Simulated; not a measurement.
GaH4SOF: results and run times by method

GaH4SOF (SMILES [OH2+][GaH-]([F])[SH]) has 8 atoms, and is taken here as neutral and with spin multiplicity 3, which need not be its ground state. A run at the PBE0/def2-TZVPD level (216 basis functions) finished in 84 s, on 2 threads of an Intel Xeon at 2.5 GHz (Skylake/Cascade Lake). Every run below took under five minutes.

Neighbour distances include: Ga–S 2.25 Å, Ga–F 1.80 Å, Ga–O 2.16 Å, Ga–H 1.55 Å. Single point, computed with an electronic-structure code. Settings: def2-TZVPD (216 functions); unrestricted. PBE0 took 84 s on 2 threads of an Intel Xeon at 2.5 GHz (Skylake/Cascade Lake). Result: energy −2499.94426 hartree.

Another geometry was used too. Neighbour distances include: Ga–S 2.23 Å, Ga–F 1.79 Å, Ga–O 2.20 Å, Ga–H 1.52 Å. Single point, computed with an electronic-structure code. Settings: def2-SVP (98 functions); unrestricted; no search from other starts. r²SCAN-D4 took 10 s on 2 threads of an Intel Xeon at 2.5 GHz (Skylake/Cascade Lake). Result: energy −2499.76962 hartree.

The PBE0/def2-TZVPD run was launched with:
    dft run input.yaml --threads 2 --pin off --max-ram 4350MiB --events-out events.jsonl --progress --plain --runs-dir runs

Times are wall-clock times, each measured once on a host shared with other jobs, which makes it rough. The program was a development build of December 2026, and later builds may differ in speed. Unless noted, its times include a search for a lower state from other starts. Results belong to these settings; their convergence is not shown here.
